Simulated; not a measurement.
# Timings for CdO: r²SCAN and HSE06

The system is a periodic cell of composition CdO. A run at the HSE06 level (128 atoms, 1×1×1 k mesh) took 2.6 min, on one NVIDIA GB300 GPU and 8 threads of an Arm Neoverse V2. Every run below took under five minutes.

Cell: 128 atoms, space group Fm-3m, edges of 13.267 Å, angles of 60°, 12.90 Å³ per atom. Single points with forces, populations and analysis of states, run with an electronic-structure code. Settings: a 1×1×1 k mesh; no spin polarisation. Each run used one NVIDIA GB300 GPU and 8 threads of an Arm Neoverse V2.
- r²SCAN (plane waves to 500 eV with PAW): 10 s; gap 0.10 eV
- HSE06 (plane waves to 420 eV with PAW): 2.6 min; gap 0.95 eV

No ratio is drawn from the two times, since the runs differ in settings.

Each time is the wall time of a single run on a shared host, where other jobs can slow it. Other jobs may have used the GPU too. The program was a development build of December 2026, and later builds may differ in speed. Gaps are read on the k mesh, which can miss the band edges. Results belong to these settings; their convergence is not shown here.
